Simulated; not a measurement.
What PBE and HSE06 cost for Mg3TeO2

The system is a crystal of composition Mg3TeO2. A run at the HSE06 level (6 atoms, 6×6×6 k mesh) needed 4.0 min, on 4 threads of an Arm Neoverse V1. Every run below took under five minutes.

Cell: 6 atoms, space group Immm, edges of 6.178 Å, angles of 143.3°, 54.6° and 141°, 14.67 Å³ per atom. Single points with forces, stress and bands on a path, computed with an electronic-structure code. Settings: no spin polarisation. Each run used 4 threads of an Arm Neoverse V1.

Method  Basis        k mesh    Gap (eV)  Pressure (GPa)  Largest force (eV/Å)  Wall time  Notes
PBE     PAW, 420 eV  10×10×10  2.61      2.4             0.027                 12 s
r²SCAN  PAW, 500 eV  10×10×10  3.22      0.0             0.001                 27 s
HSE06   PAW, 420 eV  6×6×6     3.47      −0.5            0.031                 4.0 min    also fields on a grid
PBE0    PAW, 420 eV  6×6×6     4.16      −0.4            0.032                 3.9 min

No ratio to PBE is drawn for r²SCAN, HSE06 or PBE0, since the runs differ in settings.

Starting cell: 6 atoms, space group Immm, edges of 6.220 Å, angles of 143.2°, 54.8° and 141°, 15.04 Å³ per atom. Relaxation of cell and atoms, computed with an electronic-structure code. Further output: fields on a grid. Settings: plane waves to 500 eV with PAW; an 8×8×8 k mesh; no spin polarisation. r²SCAN took 68 s on 4 threads of an Arm Neoverse V1. Result: relaxed volume 14.67 Å³/atom, gap 3.23 eV.

The HSE06 run was launched with:
    dft run input.yaml --threads 4 --pin off --max-ram 5529MiB --backend cpu --events-out ev --progress --plain --runs-dir out

Each time is the wall time of a single run on a shared host, where other jobs can slow it. The times of the program are those of a development build of December 2026. Gaps are read on the k mesh, which can miss the band edges. The results hold for the settings shown, and need not be converged.
